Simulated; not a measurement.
# How long does r²SCAN take for WMo3Te8?

The system is a crystal of composition WMo3Te8. A run at the r²SCAN level (12 atoms, 12×12×1 k mesh) needed 3.4 min, on 4 threads of an Intel Xeon at 2.7 GHz. Every run below took under five minutes.

Cell: 12 atoms, space group P-6m2, edges of 3.557, 3.557 and 30.633 Å, angles of 90°, 90° and 120°, 27.98 Å³ per atom. Single points with forces and stress, run with an electronic-structure code. Settings: no spin polarisation. Each run used 4 threads of an Intel Xeon at 2.7 GHz.

| Method | Basis | k mesh | Gap (eV) | Pressure (GPa) | Largest force (eV/Å) | Wall time | Notes |
| --- | --- | --- | --- | --- | --- | --- | --- |
| PBE | PAW, 420 eV | 6×6×1 | 0.90 | 0.0 | 0.005 | 12 s |  |
| r²SCAN | PAW, 500 eV | 12×12×1 | 0.96 | −0.9 | 0.269 | 3.4 min | also bands on a path, DOS, populations and fields on a grid |

No ratio is drawn from the two times, since the runs differ in settings.

The r²SCAN run was launched with `dft run input.yaml --threads 4 --pin off --max-ram 8192MiB --backend cpu --events-out ev --progress --plain --runs-dir out`.

Times are wall-clock times, each measured once on a shared host, where other jobs can slow it. The times of the program are those of a development build of December 2026. Gaps are read on the k mesh, which can miss the band edges. Results belong to these settings; their convergence is not shown here.
